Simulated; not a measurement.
# The cost of calculations on Ag16N2

The system is a slab of composition Ag16N2. A run at the r²SCAN level (18 atoms, 6×6×1 k mesh) needed 71 s, on 4 threads of an Intel Xeon Platinum 8488C (Sapphire Rapids). Every run below took under five minutes.

Cell: 18 atoms, edges of 5.784, 5.784 and 23.584 Å, angles of 90°, 90° and 60°. Single points with forces, run with an electronic-structure code. Settings: a 6×6×1 k mesh; no spin polarisation. Hardware for each run: 4 threads of an Intel Xeon Platinum 8488C (Sapphire Rapids).
- PBE (plane waves to 420 eV with PAW): 39 s; no gap, largest force 0.136 eV/Å
- RPBE (plane waves to 420 eV with PAW): 38 s; no gap, largest force 0.571 eV/Å
- r²SCAN (plane waves to 500 eV with PAW): 71 s; no gap, largest force 1.291 eV/Å

No ratio to PBE is drawn for r²SCAN, since the runs differ in settings.

The r²SCAN run was launched with `dft run input.yaml --threads 4 --pin off --max-ram 8192MiB --backend cpu --events-out ev --progress --plain --runs-dir out`.

Each time is the wall time of a single run on a shared host, where other jobs can slow it. The times of the program are those of a development build of December 2026. The results hold for the settings shown, and need not be converged.
